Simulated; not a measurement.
How long does CCSD(T) take for CH4ClFOSn?

CH4ClFOSn (SMILES O[CH2][SnH]([F])[Cl]) has 9 atoms, and is taken here as neutral and with spin multiplicity 1. A run at the CCSD(T)/def2-TZVPP level (241 basis functions) needed 3.9 min, on 4 threads of an Arm Neoverse V1. Every run below took under five minutes.

Neighbour distances include: Sn–Cl 2.32 Å, Sn–F 1.92 Å, Sn–C 2.14 Å, C–O 1.41 Å. Single points, computed with an electronic-structure code. Settings: core potential. Each one ran with 4 threads of an Arm Neoverse V1.

Method     Basis                       Energy (hartree)  Correlation energy (hartree)  HOMO–LUMO gap (eV)  Dipole (D)  Wall time  Notes
PBE-D4     def2-TZVPP (241 functions)  −889.83534        –                             5.29                3.89        2.5 s      also forces
r²SCAN-D4  def2-TZVPP (241 functions)  −890.19893        –                             5.93                3.98        4.9 s      also forces
B3LYP-D4   def2-TZVPP (241 functions)  −890.34978        –                             7.10                3.96        4.7 s      also forces
PBE0-D4    def2-TZVPP (241 functions)  −889.88426        –                             7.67                –           3.1 s
ωB97X-V    def2-TZVPP (241 functions)  −890.09242        –                             12.14               –           8.0 s
B2PLYP     def2-TZVPP (241 functions)  −889.77096        –                             –                   –           6.0 s      12 frozen orbitals
MP2        def2-QZVPP (443 functions)  −889.00469        −1.46323                      –                   –           19 s       12 frozen orbitals
CCSD(T)    def2-TZVPP (241 functions)  −888.75520        −1.23981                      –                   –           3.9 min    12 frozen orbitals

At the same numerical settings on the same kind of machine, r²SCAN-D4/def2-TZVPP took about 2.0 times as long as PBE-D4/def2-TZVPP, and B3LYP-D4/def2-TZVPP about 1.9 times. No ratio to PBE-D4/def2-TZVPP is drawn for the other higher levels, since the runs differ in settings.

The CCSD(T)/def2-TZVPP run was launched with:
    dft run in.yaml --threads 4 --pin off --events-out ev --progress --plain --max-ram 10444MiB

Each time is the wall time of a single run on a shared host, where other jobs can slow it. The program was a development build of December 2026, and later builds may differ in speed. Unless noted, its times include a search for a lower state from other starts. Results belong to these settings; their convergence is not shown here.
